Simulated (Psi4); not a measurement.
# How long does MP2 take for C6H8?

C6H8 has 14 atoms, and is taken here with a charge of +1 and with spin multiplicity 2. A run at the MP2/6-31G* level (100 basis functions) needed 7.5 s in Psi4, on 1 thread of an Intel Xeon 6975P-C (Granite Rapids).

Neighbour distances: C–C 1.26 to 1.49 Å, C–H 1.09 Å. Single points, run with Psi4 1.11. Settings: 6-31G* (100 functions); unrestricted.

| Method | Energy (hartree) | Correlation energy (hartree) | Wall time | Hardware | Notes |
| --- | --- | --- | --- | --- | --- |
| PBE | −232.74630 | – | 2.2 min | 1 thread, Intel Xeon Platinum 8259CL (Cascade Lake) |  |
| revPBE | −233.00648 | – | 2.1 min | 1 thread, Intel Xeon Platinum 8259CL (Cascade Lake) |  |
| TPSS | −233.11743 | – | 4.8 min | 1 thread, Intel Xeon Platinum 8259CL (Cascade Lake) |  |
| r²SCAN | −232.91423 | – | 3.6 min | 1 thread, Intel Xeon Platinum 8259CL (Cascade Lake) |  |
| HF | −231.51295 | – | 6.9 s | 1 thread, Intel Xeon 6975P-C (Granite Rapids) | also forces |
| M06-2X | −232.93650 | – | 2.2 min | 1 thread, Intel Xeon Platinum 8259CL (Cascade Lake) |  |
| ωB97M-V | −232.93523 | – | 15 min | 1 thread, Intel Xeon Platinum 8259CL (Cascade Lake) |  |
| ωB97X-V | −232.98351 | – | 11 min | 1 thread, Intel Xeon Platinum 8259CL (Cascade Lake) |  |
| DSD-PBEP86 | −232.50034 | – | 74 s | 1 thread, Intel Xeon Platinum 8259CL (Cascade Lake) | 6 frozen orbitals; density fitting for correlation |
| MP2 | −232.22224 | −0.70929 | 7.5 s | 1 thread, Intel Xeon 6975P-C (Granite Rapids) | 6 frozen orbitals |

With matching settings and hardware, r²SCAN took about 1.6 times as long as PBE, and ωB97M-V about 6.7 times. No ratio to PBE is drawn for some of the others, because of different hardware or settings or possibly different loads on the hosts.

The MP2 run was launched with `psi4 --qcschema c6h8.json -n 1 --memory 2200MB`.

Times are wall-clock times, each measured once on a shared host, where other jobs can slow it. Results belong to these settings; their convergence is not shown here.
